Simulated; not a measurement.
# SnSi2NH3 at 2 levels of theory: results, times and hardware

SnSi2NH3 (SMILES [SiH2]=N[Si]#[SnH]) has 7 atoms, and is taken here as neutral and with spin multiplicity 1. A run at the r²SCAN-D4/def2-SVP level (91 basis functions) needed 1.6 s, on 1 thread of an Intel Xeon 6975P-C (Granite Rapids). Every run below took under ten seconds.

Neighbour distances: Sn–Si 2.39 Å, Si–N 1.62 to 1.67 Å, Sn–H 1.81 Å, Si–H 1.46 Å. Single points, run with an electronic-structure code. Each run used 1 thread of an Intel Xeon 6975P-C (Granite Rapids).

| Method | Basis | Energy (hartree) | HOMO–LUMO gap (eV) | Wall time | Notes |
| --- | --- | --- | --- | --- | --- |
| r²SCAN-D4 | def2-SVP (91 functions) | −849.54451 | 1.38 | 1.6 s | no search from other starts; core potential |
| HF | STO-3G (53 functions) | −6589.78097 | – | 0.79 s |  |

No ratio is drawn from the two times, since the runs differ in settings.

The r²SCAN-D4/def2-SVP run was launched with `dft run input.yaml --threads 1 --pin off --max-ram 2610MiB --events-out events.jsonl --progress --plain --runs-dir runs`.

Each time is the wall time of a single run on a shared host, where other jobs can slow it. The times of the program are those of a development build of December 2026. Unless noted, its times include a search for a lower state from other starts. Results belong to these settings; their convergence is not shown here.
